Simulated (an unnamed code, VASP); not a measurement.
# Cu2ZnSnS4 at 6 levels of theory: results, times and hardware

The system is a crystal of composition Cu2ZnSnS4. A run at the HSE06 level (8 atoms, 4×4×4 k mesh) finished in 3.8 min in the unnamed code, on 4 threads of an Arm Neoverse V1.

Cell: 8 atoms, space group I-4, edges of 6.629 Å, angles of 131.8°, 131.8° and 70.6°, 19.83 Å³ per atom. Single points with forces, stress and bands on a path, computed with the unnamed code. Settings: no spin polarisation.

| Method | Basis | k mesh | Gap (eV) | Pressure (GPa) | Largest force (eV/Å) | Wall time | Hardware | Notes |
| --- | --- | --- | --- | --- | --- | --- | --- | --- |
| PBE | PAW, 420 eV | 6×6×6 | 0.18 | 2.3 | 0.174 | 21 s | 4 threads, Arm Neoverse V1 | also fields on a grid |
| r²SCAN | PAW, 500 eV | 6×6×6 | 0.47 | 0.0 | 0.002 | 24 s | 4 threads, Arm Neoverse V1 |  |
| HF | PAW, 420 eV | 4×4×4 | 8.29 | 8.9 | 1.689 | 4.5 min | 4 threads, Arm Neoverse V1 |  |
| HSE06 | PAW, 420 eV | 4×4×4 | 1.31 | 0.9 | 0.392 | 3.8 min | 4 threads, Arm Neoverse V1 | also fields on a grid |
| PBE0 | PAW, 420 eV | 4×4×4 | 1.97 | 0.7 | 0.418 | 3.8 min | 4 threads, Arm Neoverse V1 |  |
| PBE0 | PAW, 420 eV | 4×4×4 | 1.97 | 0.7 | 0.418 | 93 s | 1 × NVIDIA H100 + 2 threads, AMD EPYC 7R13 (Zen 3) | also fields on a grid |

On like hardware and at like settings, PBE0 (CPU) took about 0.84 times as long as HF. A ratio under one can come from fewer iterations or a quieter host. No ratio to HF is drawn for HSE06 or PBE0 (GPU), since the runs differ in hardware or settings.

Starting cell: 8 atoms, space group I-4, edges of 6.648 Å, angles of 131.8°, 131.8° and 70.6°, 20.02 Å³ per atom. Relaxations of cell and atoms, run with VASP 6.6.1. Settings: no spin polarisation.

| Method | Basis | k mesh | Relaxed volume (Å³/atom) | Gap (eV) |
| --- | --- | --- | --- | --- |
| PBE-D3(BJ) | PAW (Cu, S, Sn_d, Zn), 600 eV | 10×10×10 | 19.65 | 0.19 |
| r²SCAN | PAW (Cu, S, Sn_d, Zn), 660 eV | 2×2×2 | 19.83 | 0.52 |

The HSE06 run was launched with `dft run input.yaml --threads 4 --pin off --max-ram 7372MiB --backend cpu --events-out ev --progress --plain --runs-dir out`.

Times are wall-clock times, each measured once on a host shared with other jobs, which makes it rough. Other jobs may have used the GPU too. The times of the unnamed code are those of a development build of December 2026. Gaps are read on the k mesh, which can miss the band edges. The 2×2×2 mesh is coarse, and a denser one would cost more. Results belong to these settings; their convergence is not shown here.
